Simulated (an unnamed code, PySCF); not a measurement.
# C4H8GeO2: results and run times by method

C4H8GeO2 (SMILES C=C([O][GeH3])C(C)=O) has 15 atoms, and is taken here as neutral and with spin multiplicity 1. A TDDFT calculation at the PBE0/def2-SVPD level (228 basis functions) finished in PySCF, on 1 thread of an Arm Neoverse V2.

Neighbour distances include: Ge–O 1.76 Å, C–O 1.21 to 1.35 Å, C–C 1.33 to 1.50 Å, Ge–H 1.49 to 1.50 Å. Single points, run with the unnamed code. Each run used 4 threads of an Arm Neoverse V1.
- r²SCAN-D4 (def2-SVP, 156 functions; no search from other starts): 2.3 s; energy −2384.00752 hartree
- HF (STO-3G, 56 functions): 0.28 s; energy −2353.69166 hartree

No cost ratio is given, since the runs differ in settings.

Neighbour distances include: Ge–O 1.76 Å, C–O 1.21 to 1.35 Å, C–C 1.33 to 1.50 Å, Ge–H 1.49 to 1.50 Å. TDDFT calculation with polarisability, run with PySCF 2.14.0 (with in-house routines). Settings: def2-SVPD (228 functions); density fitting; PBE0 (6 singlets and 2 triplets). Result: lowest singlet excitation 3.84 eV, HOMO–LUMO gap 5.65 eV.

The r²SCAN-D4/def2-SVP run was launched with `dft run input.yaml --threads 4 --pin off --max-ram 7830MiB --events-out events.jsonl --progress --plain --runs-dir runs`.

Each time is the wall time of a single run on a shared host, where other jobs can slow it. The unnamed code was a development build of December 2026, and later builds may differ in speed. Unless noted, its times include a search for a lower state from other starts. Results belong to these settings; their convergence is not shown here.
